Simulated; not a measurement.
# How long does PBE0 take for C2H10AlN?

C2H10AlN (SMILES C[CH2][AlH2-][NH3+]) has 14 atoms, and is taken here as neutral and with spin multiplicity 3, which need not be its ground state. A run at the PBE0/def2-TZVPD level (244 basis functions) took 52 s, on 2 threads of an Intel Xeon at 2.5 GHz (Skylake/Cascade Lake). Every run below took under a minute.

Neighbour distances include: Al–N 2.09 Å, Al–C 1.99 Å, C–C 1.54 Å, Al–H 1.60 Å. Single point, run with an electronic-structure code. Settings: def2-TZVPD (244 functions); unrestricted. PBE0 took 52 s on 2 threads of an Intel Xeon at 2.5 GHz (Skylake/Cascade Lake). Result: energy −379.00819 hartree.

Another geometry was used too. Neighbour distances include: Al–N 2.07 Å, Al–C 2.02 Å, C–C 1.54 Å, Al–H 1.57 Å. Single point, run with an electronic-structure code. Settings: def2-SVP (110 functions); unrestricted; no search from other starts. r²SCAN-D4 took 7.5 s on 2 threads of an Intel Xeon at 2.5 GHz (Skylake/Cascade Lake). Result: energy −378.92410 hartree.

The PBE0/def2-TZVPD run was launched with `dft run input.yaml --threads 2 --pin off --max-ram 4350MiB --events-out events.jsonl --progress --plain --runs-dir runs`.

Each time is the wall time of a single run on a shared host, where other jobs can slow it. The times of the program are those of a development build of December 2026. Unless noted, its times include a search for a lower state from other starts. Results belong to these settings; their convergence is not shown here.
